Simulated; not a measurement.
# Timings for B2Cl2F4: HF and r²SCAN

B2Cl2F4 (SMILES FB(Cl)Cl.FB(F)F) has 8 atoms, and is taken here as neutral and with spin multiplicity 1. A run at the r²SCAN-D4/def2-SVP level (120 basis functions) finished in 2.2 s, on 2 threads of an Arm Neoverse V2. Every run below took under ten seconds.

Neighbour distances: B–Cl 1.70 to 1.74 Å, B–F 1.31 to 1.32 Å. No bond of normal length joins BCl2F and BF3, which come within 2.58 Å. Single points, computed with an electronic-structure code. Hardware for each run: 2 threads of an Arm Neoverse V2.
- r²SCAN-D4 (def2-SVP, 120 functions; no search from other starts): 2.2 s; energy −1368.91137 hartree, HOMO–LUMO gap 7.09 eV
- HF (STO-3G, 48 functions): 0.24 s; energy −1350.36582 hartree

No cost ratio is given, since the runs differ in settings.

The r²SCAN-D4/def2-SVP run was launched with `dft run input.yaml --threads 2 --pin off --max-ram 5220MiB --events-out events.jsonl --progress --plain --runs-dir runs`.

Each time is the wall time of a single run on a host shared with other jobs, which makes it rough. The times of the program are those of a development build of December 2026. Unless noted, its times include a search for a lower state from other starts. Results belong to these settings; their convergence is not shown here.
